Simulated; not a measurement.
# AlBSiO at 4 levels of theory: results, times and hardware

AlBSiO has 4 atoms, and is taken here with a charge of +1 and with spin multiplicity 2. A run at the MP2/def2-TZVPP level (146 basis functions) finished in 27 s, on 1 thread of an Intel Xeon Platinum 8259CL (Cascade Lake). Every run below took under a minute.

Neighbour distances: Al–O 1.95 Å, B–Si 2.08 Å, B–O 1.24 Å. Single points, run with an electronic-structure code. Settings: unrestricted. Each run used 1 thread of an Intel Xeon Platinum 8259CL (Cascade Lake).

| Method | Basis | Energy (hartree) | Correlation energy (hartree) | Wall time | Notes |
| --- | --- | --- | --- | --- | --- |
| PBE0 | def2-TZVPD (163 functions) | −631.42430 | – | 15 s | also forces |
| MP2 | def2-TZVPP (146 functions) | −630.64938 | −0.40941 | 27 s | 12 frozen orbitals |
| CCSD(T) | def2-SVP (64 functions) | −630.31811 | −0.38203 | 8.4 s | 12 frozen orbitals |

No ratio to PBE0/def2-TZVPD is drawn for MP2/def2-TZVPP or CCSD(T)/def2-SVP, since the runs differ in settings.

Another geometry was used too. Neighbour distances: Al–O 1.74 Å, B–Si 1.91 Å, B–O 1.26 Å. Single point, computed with an electronic-structure code. Settings: def2-SVP (64 functions); unrestricted; no search from other starts. r²SCAN-D4 took 5.7 s on 1 thread of an Intel Xeon Platinum 8259CL (Cascade Lake). Result: energy −631.34047 hartree.

The MP2/def2-TZVPP run was launched with `dft run input.yaml --threads 1 --pin off --max-ram 2610MiB --events-out events.jsonl --progress --plain --runs-dir runs`.

Times are wall-clock times, each measured once on a shared host, where other jobs can slow it. The program was a development build of December 2026, and later builds may differ in speed. Unless noted, its times include a search for a lower state from other starts. The results hold for the settings shown, and need not be converged.
